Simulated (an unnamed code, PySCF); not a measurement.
How long does CCSDT(Q) take for CH4As?

CH4As has 6 atoms, and is taken here with a charge of +1 and with spin multiplicity 1. A run at the CCSDT(Q)/cc-pVDZ level (61 basis functions) needed 27 s in the unnamed code, on 1 thread of an Arm Neoverse N1.

Neighbour distances: C–As 1.97 Å, As–H 1.53 Å, C–H 1.09 Å. Single points, computed with the unnamed code. Hardware for each run: 1 thread of an Arm Neoverse N1.

Method          Basis                   Energy (hartree)  Correlation energy (hartree)  Wall time  Notes
LDA             cc-pVDZ (61 functions)  −2272.30634       –                             1.7 s      unrestricted
PBE             cc-pVDZ (61 functions)  −2275.60948       –                             3.5 s      unrestricted
B97M-V          cc-pVDZ (61 functions)  −2275.59162       –                             17 s       unrestricted
r²SCAN          cc-pVDZ (61 functions)  −2275.96328       –                             18 s       unrestricted; also forces
HF              cc-pVDZ (61 functions)  −2274.04890       –                             3.5 s      unrestricted
B3LYP           cc-pVDZ (61 functions)  −2276.05226       –                             4.8 s      unrestricted
PBE0            cc-pVDZ (61 functions)  −2275.68230       –                             6.5 s      unrestricted; also forces
ωB97M-V         cc-pVDZ (61 functions)  −2275.84923       –                             27 s       unrestricted; also forces
B2PLYP          cc-pVDZ (61 functions)  −2275.53607       –                             9.5 s      15 frozen orbitals; unrestricted
MP2             cc-pVDZ (61 functions)  −2274.27978       −0.23234                      7.5 s      15 frozen orbitals; also forces
RPA@PBE         cc-pVDZ (61 functions)  −2274.45230       −0.43304                      9.5 s      15 frozen orbitals; unrestricted
SC-NEVPT2(8,7)  6-31G (46 functions)    −2273.85179       –                             16 s       frozen core
CCSD(T)         cc-pVDZ (61 functions)  −2274.32565       −0.27821                      5.0 s      15 frozen orbitals; also forces
CCSDT(Q)        cc-pVDZ (61 functions)  −2274.32697       −0.27953                      27 s       15 frozen orbitals

No ratio to PBE/cc-pVDZ is drawn for the higher levels, because of different settings or searches for a lower state. ⟨S²⟩ of the unrestricted determinant reaches 0.27, against 0.00 for a pure spin state. CCSDT(Q)/cc-pVDZ lies 1.32 millihartree below CCSD(T)/cc-pVDZ.

Neighbour distances: C–As 1.97 Å, As–H 1.53 Å, C–H 1.09 Å. Single points, computed with PySCF 2.14.0. Settings: aug-cc-pVDZ (95 functions). Hardware for each run: 1 thread of an Arm Neoverse V2.

Method   Energy (hartree)  Correlation energy (hartree)  HOMO–LUMO gap (eV)  Notes
PBE      −2275.61333       –                             1.82
r²SCAN   −2275.96661       –                             2.20
PBE0     −2275.68575       –                             3.94
B2PLYP   −2275.54947       –                             –                   10 frozen orbitals
CCSD(T)  −2274.35999       −0.30864                      –                   10 frozen orbitals

The CCSDT(Q)/cc-pVDZ run was launched with:
    dft run in.yaml --threads 1 --pin off --events-out ev --progress --plain --max-ram 2393MiB

Each time is the wall time of a single run on a shared host, where other jobs can slow it. The unnamed code was a development build of December 2026, and later builds may differ in speed. Unless noted, its times include a search for a lower state from other starts. Results belong to these settings; their convergence is not shown here.
